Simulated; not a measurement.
# The cost of calculations on BSiH3Cl2

BSiH3Cl2 has 7 atoms, and is taken here with a charge of +1 and with spin multiplicity 2. A run at the CCSD(T)/def2-TZVPP level (199 basis functions) needed 2.4 min, on 4 threads of an Arm Neoverse V1. Every run below took under five minutes.

Neighbour distances: B–Cl 1.74 to 1.75 Å, B–Si 2.02 Å, Si–H 1.49 Å. Single points, run with an electronic-structure code. Settings: unrestricted. Each run used 4 threads of an Arm Neoverse V1.

| Method | Basis | Energy (hartree) | Correlation energy (hartree) | Wall time | Notes |
| --- | --- | --- | --- | --- | --- |
| PBE-D4 | def2-TZVPP (199 functions) | −1235.71998 | – | 6.0 s |  |
| r²SCAN-D4 | def2-TZVPP (199 functions) | −1236.17626 | – | 11 s |  |
| B3LYP-D4 | def2-TZVPP (199 functions) | −1236.34066 | – | 6.5 s |  |
| PBE0-D4 | def2-TZVPP (199 functions) | −1235.81690 | – | 6.5 s |  |
| ωB97M-V | def2-TZVPP (199 functions) | −1236.18155 | – | 21 s |  |
| B2PLYP | def2-TZVPP (199 functions) | −1235.86306 | – | 9.0 s | 16 frozen orbitals |
| MP2 | def2-QZVPP (357 functions) | −1234.77020 | −0.63477 | 30 s | 16 frozen orbitals |
| CCSD(T) | def2-TZVPP (199 functions) | −1234.77208 | −0.67221 | 2.4 min | 16 frozen orbitals |

No ratio to PBE-D4/def2-TZVPP is drawn for the higher levels, because of different settings or searches for a lower state.

The CCSD(T)/def2-TZVPP run was launched with `dft run in.yaml --threads 4 --pin off --events-out ev --progress --plain --max-ram 10444MiB`.

Times are wall-clock times, each measured once on a host shared with other jobs, which makes it rough. The program was a development build of December 2026, and later builds may differ in speed. Unless noted, its times include a search for a lower state from other starts. The results hold for the settings shown, and need not be converged.
